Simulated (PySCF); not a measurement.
# BSi2H5Cl2: results and run times by method

BSi2H5Cl2 (SMILES [SiH3][SiH2]B(Cl)Cl) has 10 atoms, and is taken here as neutral and with spin multiplicity 1. An NMR calculation at the PBE0/pcSseg-1 level (138 basis functions) finished in 26 s in PySCF, on 1 thread of an Arm Neoverse N1. Every run below took under a minute.

Neighbour distances: Si–Si 2.33 Å, B–Cl 1.73 Å, B–Si 1.97 Å, Si–H 1.46 to 1.47 Å. NMR calculations with field gradients, run with PySCF 2.14.0 (with in-house routines). Settings: pcSseg-1 (138 functions); density fitting. Each one ran with 1 thread of an Arm Neoverse N1.
- OPBE (also a triplet excitation): 25 s; mean H shielding 28.02 ppm, HOMO–LUMO gap 4.12 eV
- PBE0 (also fields on a grid): 26 s; mean H shielding 28.14 ppm, HOMO–LUMO gap 6.09 eV

No ratio is drawn from the two times, since the runs differ in settings.

Times are wall-clock times, each measured once on a host shared with other jobs, which makes it rough. Results belong to these settings; their convergence is not shown here.
